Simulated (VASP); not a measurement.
What PBE and r²SCAN cost for KNpCuS3

The system is a crystal of composition KNpCuS3. A run at the r²SCAN level (12 atoms, 6×6×4 k mesh) needed 75 min in VASP, with 4 MPI ranks on an Intel Xeon Platinum 8488C (Sapphire Rapids).

Cell: 12 atoms, space group Cmcm, edges of 7.411, 7.411 and 10.310 Å, angles of 90°, 90° and 148.7°, 24.53 Å³ per atom. Single point with forces, stress and populations, computed with VASP 6.6.1. Settings: plane waves to 600 eV with PAW (Cu, K_sv, Np, S); a 6×6×2 k mesh; spin-polarised. PBE took 28 min with 4 MPI ranks on an Intel Xeon Platinum 8488C (Sapphire Rapids). Result: no gap, pressure −0.3 GPa, largest force 0.040 eV/Å, net moment 6.00 μB.

Another cell: 12 atoms, space group Cmcm, edges of 7.258, 7.258 and 10.314 Å, angles of 90°, 90° and 148.1°, 23.90 Å³ per atom. Single point with forces and stress, run with VASP 6.6.1. Settings: plane waves to 800 eV with PAW (Cu, K_sv, Np, S); a 6×6×4 k mesh; no spin polarisation. r²SCAN took 75 min with 4 MPI ranks on an Intel Xeon Platinum 8488C (Sapphire Rapids). Result: no gap, pressure −2.0 GPa, largest force 0.410 eV/Å.

The time of r²SCAN includes a first step with PBE, which took 26 min.

Each step of the r²SCAN run was launched with:
    mpirun -np 4 vasp_std > vasp.out

Each time is the wall time of a single run on a host shared with other jobs, which makes it rough. Some runs may not have reached the lowest state. Results belong to these settings; their convergence is not shown here.
